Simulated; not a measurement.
# How long does PBE0 take for GeSiH4OCl2?

GeSiH4OCl2 (SMILES Cl[SiH](Cl)[O][GeH3]) has 9 atoms, and is taken here as neutral and with spin multiplicity 3, which need not be its ground state. A run at the PBE0/def2-SVPD level (171 basis functions) took 27 s, on 2 threads of an Intel Xeon Platinum 8259CL (Cascade Lake). Every run below took under a minute.

Neighbour distances include: Ge–O 1.82 Å, Si–Cl 2.07 Å, Si–O 1.62 Å, Ge–H 1.54 Å. Single point, computed with an electronic-structure code. Settings: def2-SVPD (171 functions); unrestricted. PBE0 took 27 s on 2 threads of an Intel Xeon Platinum 8259CL (Cascade Lake). Result: energy −3362.98864 hartree.

Another geometry was used too. Neighbour distances include: Ge–O 1.76 Å, Si–Cl 2.00 Å, Si–O 1.61 Å, Ge–H 1.49 to 1.50 Å. Single point, computed with an electronic-structure code. Settings: def2-SVP (120 functions); unrestricted; no search from other starts. r²SCAN-D4 took 6.9 s on 2 threads of an Intel Xeon Platinum 8259CL (Cascade Lake). Result: energy −3363.59947 hartree.

The PBE0/def2-SVPD run was launched with `dft run input.yaml --threads 2 --pin off --max-ram 4350MiB --events-out events.jsonl --progress --plain --runs-dir runs`.

Each time is the wall time of a single run on a host shared with other jobs, which makes it rough. The program was a development build of December 2026, and later builds may differ in speed. Unless noted, its times include a search for a lower state from other starts. The results hold for the settings shown, and need not be converged.
